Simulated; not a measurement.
# CHCuO2: results and run times by method

CHCuO2 (SMILES O=C=[O+][CuH-]) has 5 atoms, and is taken here as neutral and with spin multiplicity 1. A run at the CCSD(T)/def2-TZVP level (144 basis functions) took 1.8 min, on 1 thread of an Arm Neoverse V2. Every run below took under five minutes.

Neighbour distances: Cu–O 1.86 Å, C–O 1.15 to 1.16 Å, Cu–H 1.43 Å. Single points, run with an electronic-structure code. Each one ran with 1 thread of an Arm Neoverse V2.

| Method | Basis | Energy (hartree) | Wall time | Notes |
| --- | --- | --- | --- | --- |
| r²SCAN-D4 | def2-SVP (78 functions) | −1829.19055 | 2.8 s | no search from other starts |
| HF | STO-3G (34 functions) | −1805.81006 | 2.8 s |  |

No cost ratio is given, since the runs differ in settings.

Another geometry was used too. Neighbour distances: Cu–O 2.03 Å, C–O 1.15 to 1.17 Å, Cu–H 1.48 Å. Single point, run with an electronic-structure code. Settings: def2-TZVP (144 functions). CCSD(T) (8 frozen orbitals) took 1.8 min on 1 thread of an Arm Neoverse V2. Result: energy −1828.43995 hartree, correlation energy −1.24708 hartree.

The CCSD(T)/def2-TZVP run was launched with `dft run input.yaml --threads 1 --pin off --max-ram 2610MiB --events-out events.jsonl --progress --plain --runs-dir runs`.

Times are wall-clock times, each measured once on a shared host, where other jobs can slow it. The times of the program are those of a development build of December 2026. Unless noted, its times include a search for a lower state from other starts. The results hold for the settings shown, and need not be converged.
